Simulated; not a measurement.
# CaCd3: results and run times by method

The system is a crystal of composition CaCd3. A relaxation of cell and atoms at the r²SCAN level (4 atoms, 10×10×10 k mesh) took 84 s, on 1 thread of a virtual AMD Turin (Zen 5). Every run below took under five minutes.

Starting cell: 4 atoms, space group Pm-3m, edges of 4.583 Å, angles of 90°, 24.06 Å³ per atom. Relaxations of cell and atoms, computed with an electronic-structure code. Settings: a 10×10×10 k mesh; no spin polarisation.

| Method | Basis | Relaxed volume (Å³/atom) | Gap (eV) | Wall time | Hardware | Notes |
| --- | --- | --- | --- | --- | --- | --- |
| PBE | PAW, 420 eV | 25.52 | none | 34 s | 1 thread, Arm Neoverse V2 |  |
| r²SCAN | PAW, 500 eV | 24.59 | none | 84 s | 1 thread, virtual AMD Turin (Zen 5) | also fields on a grid |

No ratio is drawn from the two times, since the runs differ in hardware and settings.

The r²SCAN run was launched with `dft run input.yaml --threads 1 --pin off --max-ram 3072MiB --backend cpu --events-out ev --progress --plain --runs-dir out`.

Each time is the wall time of a single run on a host shared with other jobs, which makes it rough. The times of the program are those of a development build of December 2026. The results hold for the settings shown, and need not be converged.
